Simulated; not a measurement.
# Timings for C2H6BClO: BLYP, CCSD(T) and more

C2H6BClO (SMILES CCOBCl) has 11 atoms, and is taken here as neutral and with spin multiplicity 1. A run at the CCSD(T)/def2-TZVPP level (250 basis functions) finished in 54 s, on 4 threads of an Intel Xeon Platinum 8581C (Emerald Rapids). Every run below took under a minute.

Neighbour distances include: B–Cl 1.76 Å, C–O 1.42 Å, B–O 1.33 Å, C–C 1.51 Å. Single points, computed with an electronic-structure code. Hardware for each run: 4 threads of an Intel Xeon Platinum 8581C (Emerald Rapids).

| Method | Basis | Energy (hartree) | Correlation energy (hartree) | HOMO–LUMO gap (eV) | Dipole (D) | Wall time | Notes |
| --- | --- | --- | --- | --- | --- | --- | --- |
| BLYP-D4 | def2-TZVPP (250 functions) | −640.20499 | – | 6.05 | – | 0.95 s |  |
| revPBE-D4 | def2-TZVPP (250 functions) | −640.14396 | – | 6.11 | – | 0.95 s |  |
| B97M-V | def2-TZVPP (250 functions) | −640.13699 | – | 6.83 | – | 3.2 s |  |
| r²SCAN-D4 | def2-TZVPP (250 functions) | −640.13177 | – | 6.73 | 2.84 | 1.9 s | also forces |
| HSE06-D4 | def2-TZVPP (250 functions) | −639.88615 | – | 7.68 | – | 1.6 s |  |
| PBE0-D4 | def2-TZVPP (250 functions) | −639.90450 | – | 8.47 | – | 1.4 s |  |
| r²SCANh-D4 | def2-TZVPP (250 functions) | −640.12304 | – | 7.61 | – | 2.0 s |  |
| PBE-QIDH | def2-TZVPP (250 functions) | −639.79203 | – | – | – | 2.5 s | 9 frozen orbitals |
| MP2 | def2-QZVPP (478 functions) | −639.40922 | −0.93838 | – | – | 17 s | 9 frozen orbitals |
| RPA@PBE | def2-TZVPP (250 functions) | −639.83269 | −1.43748 | – | – | 2.4 s | 9 frozen orbitals |
| CCSD(T) | def2-TZVPP (250 functions) | −639.40536 | −0.95587 | – | – | 54 s | 9 frozen orbitals |

On like hardware and at like settings, PBE-QIDH/def2-TZVPP took about 0.79 times as long as B97M-V/def2-TZVPP, RPA@PBE/def2-TZVPP about 0.75 times and CCSD(T)/def2-TZVPP about 17 times. A ratio under one can come from fewer iterations or a quieter host. No ratio to B97M-V/def2-TZVPP is drawn for MP2/def2-QZVPP, since the runs differ in settings.

The CCSD(T)/def2-TZVPP run was launched with `dft run in.yaml --threads 4 --pin off --events-out ev --progress --plain --max-ram 10444MiB`.

Each time is the wall time of a single run on a shared host, where other jobs can slow it. The program was a development build of December 2026, and later builds may differ in speed. Unless noted, its times include a search for a lower state from other starts. The results hold for the settings shown, and need not be converged.
